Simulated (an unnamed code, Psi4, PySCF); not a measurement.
# The cost of calculations on C2H6BN

C2H6BN has 10 atoms, and is taken here with a charge of +1 and with spin multiplicity 2. A run at the CCSD(T)/cc-pVDZ level (86 basis functions) took 94 s in the unnamed code, on 1 thread of an Arm Neoverse V1.

Neighbour distances: C–N 1.16 to 1.41 Å, B–C 1.53 Å, C–H 1.09 Å, B–H 1.21 Å. Single points, computed with the unnamed code. Settings: cc-pVDZ (86 functions); unrestricted. Hardware for each run: 1 thread of an Arm Neoverse V1.

| Method | Energy (hartree) | Correlation energy (hartree) | Wall time | Notes |
| --- | --- | --- | --- | --- |
| PBE | −158.79664 | – | 29 s |  |
| SVWN5 | −157.51947 | – | 13 s |  |
| r²SCAN | −158.91329 | – | 65 s |  |
| HF | −157.96736 | – | 15 s |  |
| B3LYP | −159.01490 | – | 51 s |  |
| HSE06 | −158.79910 | – | 59 s |  |
| PBE0 | −158.80808 | – | 46 s |  |
| B2PLYP | −158.82474 | – | 57 s | 4 frozen orbitals |
| MP2 | −158.46996 | −0.50261 | 13 s | 4 frozen orbitals |
| RPA@PBE0 | −158.71538 | −0.77795 | 61 s | 4 frozen orbitals |
| CCSD(T) | −158.53752 | −0.57016 | 94 s | 4 frozen orbitals |

No ratio to PBE is drawn for the higher levels, because of different settings or searches for a lower state. MP2 gives 88 % of the correlation energy of CCSD(T).

The geometry is the same as above. Single points, computed with Psi4 1.11. Settings: cc-pVDZ (86 functions); unrestricted.

| Method | Energy (hartree) | Correlation energy (hartree) | Notes |
| --- | --- | --- | --- |
| SVWN5 | −157.51947 | – |  |
| M06-L | −158.99949 | – | also forces |
| HF | −157.96580 | – |  |
| B3LYP | −159.01446 | – |  |
| DSD-PBEP86 | −158.64241 | – | 4 frozen orbitals; density fitting for correlation |
| MP2 | −158.46992 | −0.50412 | 4 frozen orbitals |
| MP3 | −158.50140 | −0.53560 | 4 frozen orbitals |
| CCSD | −158.51722 | −0.55142 | 4 frozen orbitals |

MP2 gives 91 % of the correlation energy of CCSD.

Another geometry was used too. Neighbour distances: C–N 1.17 to 1.39 Å, B–C 1.51 Å, C–H 1.09 Å, B–H 1.19 Å. Single points, computed with PySCF 2.14.0. Settings: cc-pVDZ (86 functions); unrestricted. Hardware for each run: 1 thread of an Arm Neoverse V1.

| Method | Energy (hartree) | Correlation energy (hartree) | Notes |
| --- | --- | --- | --- |
| revPBE | −158.97320 | – |  |
| r²SCAN | −158.91089 | – |  |
| B3LYP | −159.01128 | – |  |
| CCSD(T) | −158.53278 | −0.57338 | 4 frozen orbitals |

The CCSD(T) (unnamed code) run was launched with `dft run input.yaml --threads 1 --pin off --max-ram 3480MiB --events-out events.jsonl --progress --plain --runs-dir runs`.

Each time is the wall time of a single run on a shared host, where other jobs can slow it. The times of the unnamed code are those of a development build of December 2026. Unless noted, its times include a search for a lower state from other starts. Results belong to these settings; their convergence is not shown here.
